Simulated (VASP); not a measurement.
Timings for Rb: PBE, HSE06 and more

The system is a crystal of composition Rb. A run at the HSE06 level (1 atom, 6×6×6 k mesh) took 29 min in VASP, with 1 MPI rank on an Intel Xeon Platinum 8259CL (Cascade Lake).

Starting cell: 1 atom, space group Fm-3m, edges of 5.148 Å, angles of 60°, 96.45 Å³ per atom. Relaxations of cell and atoms, run with VASP 6.6.1. Settings: plane waves to 600 eV with PAW (Rb_sv); no spin polarisation.

Method      k mesh    Relaxed volume (Å³/atom)  Gap (eV)  Wall time  Hardware
PBE-D3(BJ)  10×10×10  86.07                     none      3.4 min    1 MPI rank, Intel Xeon 6975P-C (Granite Rapids)
PBEsol      10×10×10  86.94                     none      2.8 min    1 MPI rank, Intel Xeon 6975P-C (Granite Rapids)
r²SCAN      14×14×14  95.56                     none      11 min     1 MPI rank, Intel Xeon

No ratio to PBE-D3(BJ) is drawn for r²SCAN, since the runs differ in hardware and settings. The time of r²SCAN includes a first step with PBE, which took 56 s.

Another cell: 1 atom, space group Fm-3m, edges of 5.068 Å, angles of 60°, 92.04 Å³ per atom. Single points, computed with VASP 6.6.1. Settings: plane waves to 520 eV with PAW (Rb_sv); a 6×6×6 k mesh; no spin polarisation. Each run used 1 MPI rank on an Intel Xeon Platinum 8259CL (Cascade Lake).

Method  Gap (eV)  Pressure (GPa)  Wall time
PBE     none      0.0             17 s
HSE06   none      0.1             29 min

No cost ratio is given, because of possibly different loads on the hosts. The time of HSE06 includes a first step with PBE, which took 14 s.

Each step of the HSE06 run was launched with:
    mpirun -np 1 vasp_std > vasp.out

Times are wall-clock times, each measured once on a shared host, where other jobs can slow it. The results hold for the settings shown, and need not be converged.
